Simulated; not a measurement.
# The cost of calculations on SnH5O2Cl

SnH5O2Cl has 9 atoms, and is taken here as neutral and with spin multiplicity 1. A geometry optimisation at the BHLYP-D4/def2-SVP level (97 basis functions) needed 18 s, on 2 threads of an Intel Xeon 6975P-C (Granite Rapids). Every run below took under a minute.

Neighbour distances at the start: Sn–Cl 2.40 Å, Sn–O 1.97 Å, Sn–H 1.68 to 1.69 Å, O–H 0.95 to 0.98 Å. No bond of normal length joins SnH3OCl and H2O, which come within 2.56 Å. Geometry optimisation, computed with an electronic-structure code. Settings: def2-SVP (97 functions); core potential. BHLYP-D4 took 18 s on 2 threads of an Intel Xeon 6975P-C (Granite Rapids). Result: energy −827.58496 hartree, dipole 3.57 D.

Neighbour distances at the start: Sn–Cl 2.41 Å, Sn–O 2.03 Å, Sn–H 1.71 to 1.73 Å, O–H 0.98 to 0.99 Å. No bond of normal length joins SnH3OCl and H2O, which come within 2.06 Å. Geometry optimisation, run with an electronic-structure code. Settings: def2-SVP (97 functions); core potential. revPBE took 26 s on 2 threads of an Arm Neoverse V1. Result: energy −827.63817 hartree, dipole 1.70 D.

The BHLYP-D4 run was launched with `dft run input.yaml --threads 2 --pin off --max-ram 3072MiB --backend cpu --events-out ev --progress --plain --runs-dir out`.

Times are wall-clock times, each measured once on a shared host, where other jobs can slow it. The times of the program are those of a development build of December 2026. Unless noted, its times include a search for a lower state from other starts. Results belong to these settings; their convergence is not shown here.
